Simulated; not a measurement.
# What PBE and r²SCAN cost for ScTlS2

The system is a crystal of composition ScTlS2. A run at the r²SCAN level (4 atoms, 12×12×6 k mesh) needed 36 s, on 1 thread of an Arm Neoverse N1, building on an earlier run. Every run below took under five minutes.

Cell: 4 atoms, space group P-3m1, edges of 3.799, 3.799 and 7.645 Å, angles of 90°, 90° and 120°, 23.89 Å³ per atom. Single points, run with an electronic-structure code. Settings: a 12×12×6 k mesh; no spin polarisation. Each run used 1 thread of an Arm Neoverse N1.
- PBE (plane waves to 420 eV with PAW; also forces, stress, bands on a path, DOS, Bader charges and populations): 99 s; gap 0.16 eV, pressure 0.0 GPa
- r²SCAN (plane waves to 500 eV with PAW; started from an earlier run; also analysis of states): 36 s; gap 0.43 eV

No cost ratio is given, since the runs differ in settings.

The r²SCAN run was launched with `dft run input.yaml --threads 1 --pin off --max-ram 2560MiB --backend cpu --events-out ev --progress --plain --runs-dir out`.

Times are wall-clock times, each measured once on a host shared with other jobs, which makes it rough. The times of the program are those of a development build of December 2026. Gaps are read on the k mesh, which can miss the band edges. Results belong to these settings; their convergence is not shown here.
